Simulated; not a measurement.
Timings for LiSi216: PBEsol and HSE06

The system is a supercell of composition LiSi216 with a charge of +1 per cell. A run at the HSE06 level (217 atoms, 1×1×1 shifted k mesh) took 3.6 min, on one NVIDIA GB200 GPU and 8 threads of an Arm Neoverse V2.

Cell: 217 atoms, edges of 16.298 Å, angles of 90°, 19.95 Å³ per atom. Single point with forces, populations and analysis of states, computed with an electronic-structure code. Settings: plane waves to 420 eV with PAW; a 1×1×1 shifted k mesh; no spin polarisation; symmetry off. HSE06 took 3.6 min on one NVIDIA GB200 GPU and 8 threads of an Arm Neoverse V2. Result: gap 1.49 eV, largest force 0.053 eV/Å.

Starting cell: 217 atoms, edges of 16.298 Å, angles of 90°, 19.95 Å³ per atom. Its atoms' positions may differ from those above. Relaxation of the atoms, run with an electronic-structure code. Further output: populations. Settings: plane waves to 420 eV with PAW; a 1×1×1 k mesh; no spin polarisation. PBEsol took 15 s on one NVIDIA H100 GPU and 4 threads of an AMD EPYC 7R13 (Zen 3). Result: gap 0.57 eV.

The HSE06 run was launched with:
    dft run in.yaml --threads 8 --pin off --max-ram 118750MiB --runs-dir r --events-out ev --progress --plain --backend cuda --devices 0, --max-vram 170GiB

Times are wall-clock times, each measured once on a host shared with other jobs, which makes it rough. Other jobs may have used the GPU too. The program was a development build of December 2026, and later builds may differ in speed. Gaps lie between the cell's highest filled and lowest empty level on the k mesh. The results hold for the settings shown, and need not be converged.
